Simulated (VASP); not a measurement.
How long does r²SCAN take for CePb3?

The system is a crystal of composition CePb3. A run at the r²SCAN level (4 atoms, 6×6×6 k mesh) took 25 min in VASP, with 1 MPI rank on an Intel Xeon (Emerald Rapids).

Cell: 4 atoms, space group Pm-3m, edges of 4.864 Å, angles of 90°, 28.77 Å³ per atom. Single points, computed with VASP 6.6.1.

Method  Basis                   k mesh  Gap (eV)  Pressure (GPa)  Net moment (μB)  Wall time  Hardware                                 Notes
LDA+U   PAW (Ce, Pb_d), 500 eV  6×6×6   none      −3.8            –                3.6 min    1 MPI rank, Intel Xeon                   U = 5 eV on Ce; no spin polarisation; also fields on a grid
PBE     PAW (Ce, Pb_d), 500 eV  5×5×5   none      0.8             –                52 s       1 MPI rank, AMD EPYC 7R13 (Zen 3)        no spin polarisation
r²SCAN  PAW (Ce, Pb_d), 800 eV  6×6×6   none      1.1             1.18             25 min     1 MPI rank, Intel Xeon (Emerald Rapids)  spin-polarised; also populations and fields on a grid

No ratio to PBE is drawn for r²SCAN, since the runs differ in hardware and settings. The time of r²SCAN includes a first step with PBE, which took 7.1 min. A busy host probably lengthened the run of PBE.

Starting cell: 4 atoms, space group Pm-3m, edges of 4.936 Å, angles of 90°, 30.06 Å³ per atom. Relaxation of cell and atoms, run with VASP 6.6.1. Settings: plane waves to 800 eV with PAW (Ce, Pb_d); a 4×4×4 k mesh; no spin polarisation. r²SCAN took 19 min with 1 MPI rank on an Intel Xeon. Result: relaxed volume 28.99 Å³/atom, no gap.

The time of r²SCAN includes a first relaxation with PBE, which took 5.5 min.

Each step of the r²SCAN (single point) run was launched with:
    mpirun -np 1 vasp_std > vasp.out

Each time is the wall time of a single run on a shared host, where other jobs can slow it. Some runs may not have reached the lowest state. The results hold for the settings shown, and need not be converged.
